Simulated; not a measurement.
# RbZrAu: results and run times by method

The system is a crystal of composition RbZrAu. A run at the HSE06 level (6 atoms, 2×2×2 k mesh) needed 60 s, on 2 threads of an Intel Xeon Platinum 8559C (Emerald Rapids). Every run below took under five minutes.

Cell: 6 atoms, space group Cmcm, edges of 5.271, 5.271 and 6.617 Å, angles of 90°, 90° and 101.7°, 30.00 Å³ per atom. Single points with forces and stress, run with an electronic-structure code. Settings: plane waves to 420 eV with PAW; no spin polarisation.

| Method | k mesh | Gap (eV) | Pressure (GPa) | Largest force (eV/Å) | Wall time | Hardware | Notes |
| --- | --- | --- | --- | --- | --- | --- | --- |
| PBE | 4×4×3 | none | 11.1 | 4.193 | 5.0 s | 1 thread, Intel Xeon Platinum 8559C (Emerald Rapids) |  |
| HSE06 | 2×2×2 | none | 11.0 | 4.710 | 60 s | 2 threads, Intel Xeon Platinum 8559C (Emerald Rapids) | also DOS, Bader charges, populations and fields on a grid |

No ratio is drawn from the two times, since the runs differ in hardware and settings. The forces show that the atoms are well away from equilibrium.

The HSE06 run was launched with `dft run input.yaml --threads 2 --pin off --max-ram 5120MiB --backend cpu --events-out ev --progress --plain --runs-dir out`.

Times are wall-clock times, each measured once on a host shared with other jobs, which makes it rough. The times of the program are those of a development build of December 2026. The 2×2×2 mesh is coarse, and a denser one would cost more. The results hold for the settings shown, and need not be converged.
